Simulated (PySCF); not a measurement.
# C4H6FO at 3 levels of theory: results, times and hardware

C4H6FO (SMILES C=C(F)CC[O-]) has 12 atoms, and is taken here with a charge of −1 and with spin multiplicity 1. An NMR calculation at the PBE0/pcSseg-1 level (132 basis functions) needed 13 s in PySCF, on 1 thread of an Arm Neoverse V2. Every run below took under a minute.

Neighbour distances: C–F 1.38 Å, C–O 1.29 Å, C–C 1.34 to 1.65 Å, C–H 1.07 to 1.14 Å. NMR calculations, run with PySCF 2.14.0 (with in-house routines). Settings: pcSseg-1 (132 functions); density fitting. Each run used 1 thread of an Arm Neoverse V2.

| Method | Mean C shielding (ppm) | Mean H shielding (ppm) | HOMO–LUMO gap (eV) | Wall time | Notes |
| --- | --- | --- | --- | --- | --- |
| OLYP | 82.7 | 27.53 | 2.32 | 16 s | also fields on a grid |
| revPBE | 80.1 | 27.50 | 2.29 | 13 s |  |
| PBE0 | 81.5 | 27.64 | 4.40 | 13 s | also field gradients, a triplet excitation and fields on a grid |

No ratio to OLYP is drawn for PBE0, since the runs differ in settings.

Each time is the wall time of a single run on a shared host, where other jobs can slow it. Results belong to these settings; their convergence is not shown here.
